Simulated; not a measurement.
# The cost of calculations on Si2H3O2

Si2H3O2 has 7 atoms, and is taken here with a charge of +1 and with spin multiplicity 1. A run at the CCSD(T)/def2-TZVPP level (188 basis functions) finished in 49 s, on 2 threads of an Arm Neoverse V2.

Neighbour distances: Si–Si 2.28 Å, Si–O 1.58 to 1.68 Å, Si–H 1.47 Å, O–H 0.96 Å. Single points, run with an electronic-structure code. Settings: def2-TZVPP (188 functions). Hardware for each run: 2 threads of an Arm Neoverse V2.
- PBE-D4: 2.2 s; energy −730.65366 hartree
- r²SCAN-D4: 4.7 s; energy −730.97985 hartree
- B3LYP-D4: 3.3 s; energy −731.15089 hartree
- PBE0-D4: 3.2 s; energy −730.70066 hartree, HOMO–LUMO gap 5.30 eV
- ωB97M-V: 9.5 s; energy −731.02596 hartree
- CCSD(T) (12 frozen orbitals): 49 s; energy −729.95668 hartree, correlation energy −0.72544 hartree

With matching settings and hardware, r²SCAN-D4 took about 2.1 times as long as PBE-D4, ωB97M-V about 4.3 times and CCSD(T) about 22 times.

The CCSD(T) run was launched with `dft run in.yaml --threads 2 --pin off --events-out ev --progress --plain --max-ram 4352MiB`.

Each time is the wall time of a single run on a host shared with other jobs, which makes it rough. The program was a development build of December 2026, and later builds may differ in speed. Unless noted, its times include a search for a lower state from other starts. Results belong to these settings; their convergence is not shown here.
